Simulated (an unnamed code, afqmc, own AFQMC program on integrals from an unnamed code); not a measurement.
# The cost of calculations on GeNH4

GeNH4 has 6 atoms, and is taken here with a charge of +1 and with spin multiplicity 3, which need not be its ground state. A run at the CCSD(T)/def2-QZVPP level (266 basis functions) took 19 s in the unnamed code, on one NVIDIA H100 GPU and 1 thread of an AMD EPYC 7R13 (Zen 3).

Neighbour distances: Ge–N 1.87 Å, Ge–H 1.54 Å, N–H 1.02 Å. Single points, run with the unnamed code. Settings: unrestricted.

| Method | Basis | Energy (hartree) | Correlation energy (hartree) | Wall time | Hardware | Notes |
| --- | --- | --- | --- | --- | --- | --- |
| PBE | cc-pVDZ (61 functions) | −2133.28695 | – | 4.7 s | 1 thread, AMD EPYC 7R43 (Zen 3) |  |
| r²SCAN | cc-pVDZ (61 functions) | −2133.63577 | – | 12 s | 1 thread, AMD EPYC 7R43 (Zen 3) |  |
| HF | cc-pVDZ (61 functions) | −2131.73392 | – | 2.2 s | 1 thread, AMD EPYC 7R43 (Zen 3) |  |
| B3LYP | cc-pVDZ (61 functions) | −2133.72337 | – | 2.7 s | 1 thread, AMD EPYC 7R43 (Zen 3) |  |
| PBE0 | cc-pVDZ (61 functions) | −2133.34706 | – | 2.8 s | 1 thread, AMD EPYC 7R43 (Zen 3) |  |
| ωB97M-V | cc-pVDZ (61 functions) | −2133.52029 | – | 12 s | 1 thread, AMD EPYC 7R43 (Zen 3) |  |
| B2PLYP | cc-pVDZ (61 functions) | −2133.19486 | – | 6.5 s | 1 thread, AMD EPYC 7R43 (Zen 3) | 15 frozen orbitals |
| MP2 | cc-pVDZ (61 functions) | −2131.94996 | −0.21604 | 3.9 s | 1 thread, AMD EPYC 7R43 (Zen 3) | 10 frozen orbitals; also forces |
| RPA@PBE | cc-pVDZ (61 functions) | −2132.10474 | −0.43292 | 7.0 s | 1 thread, AMD EPYC 7R43 (Zen 3) | 15 frozen orbitals |
| CCSD(T) | cc-pVDZ (61 functions) | −2131.97804 | −0.24411 | 7.5 s | 1 thread, AMD EPYC 7R43 (Zen 3) | 15 frozen orbitals |
| CCSD(T) | def2-QZVPP (266 functions) | −2132.14681 | −0.31233 | 19 s | 1 × NVIDIA H100 + 1 thread, AMD EPYC 7R13 (Zen 3) | 15 frozen orbitals |
| CCSDT(Q) | cc-pVDZ (61 functions) | −2131.97960 | −0.24567 | 66 s | 1 thread, AMD EPYC 7R43 (Zen 3) | 15 frozen orbitals |

No ratio to PBE/cc-pVDZ is drawn for the higher levels, because of different hardware or settings or searches for a lower state. CCSDT(Q)/cc-pVDZ lies 1.56 millihartree below CCSD(T)/cc-pVDZ.

The geometry is the same as above. Single point, run with afqmc (an in-house AFQMC program). Settings: cc-pVDZ (61 functions); unrestricted; 12 correlated electrons; integrals made beforehand. AFQMC/CISD (phaseless, with the CISD trial state; statistical error 0.15 millihartree) result: energy −2131.97920 hartree.

The CCSD(T)/def2-QZVPP run was launched with `dft run in.yaml --threads 1 --pin off --events-out ev --progress --plain --max-ram 24576MiB --backend cuda --devices 0, --max-vram 18GiB`.

Times are wall-clock times, each measured once on a shared host, where other jobs can slow it. Other jobs may have used the GPU too. The times of the unnamed code are those of a development build of December 2026. Unless noted, its times include a search for a lower state from other starts. Results belong to these settings; their convergence is not shown here.
